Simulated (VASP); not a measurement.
# AsO2 at 2 levels of theory: results, times and hardware

The system is a crystal of composition AsO2. A run at the r²SCAN level (3 atoms, 12×12×12 k mesh) finished in 2.5 min in VASP, with 1 MPI rank on an AMD EPYC (Zen 5).

Cell: 3 atoms, space group Fm-3m, edges of 3.521 Å, angles of 60°, 10.29 Å³ per atom. Single points, run with VASP 6.6.1. Settings: no spin polarisation.

| Method | Basis | k mesh | Gap (eV) | Pressure (GPa) | Wall time | Hardware | Notes |
| --- | --- | --- | --- | --- | --- | --- | --- |
| PBE | PAW (As, O), 600 eV | 37×37×37 | none | 3.1 | 8.6 min | 1 MPI rank, Intel Xeon |  |
| r²SCAN | PAW (As, O), 660 eV | 12×12×12 | none | −3.7 | 2.5 min | 1 MPI rank, AMD EPYC (Zen 5) | also fields on a grid |

No cost ratio is given, since the runs differ in hardware and settings. The time of r²SCAN includes a first step with PBE, which took 42 s.

Each step of the r²SCAN run was launched with `mpirun -np 1 vasp_std > vasp.out`.

Each time is the wall time of a single run on a shared host, where other jobs can slow it. Results belong to these settings; their convergence is not shown here.
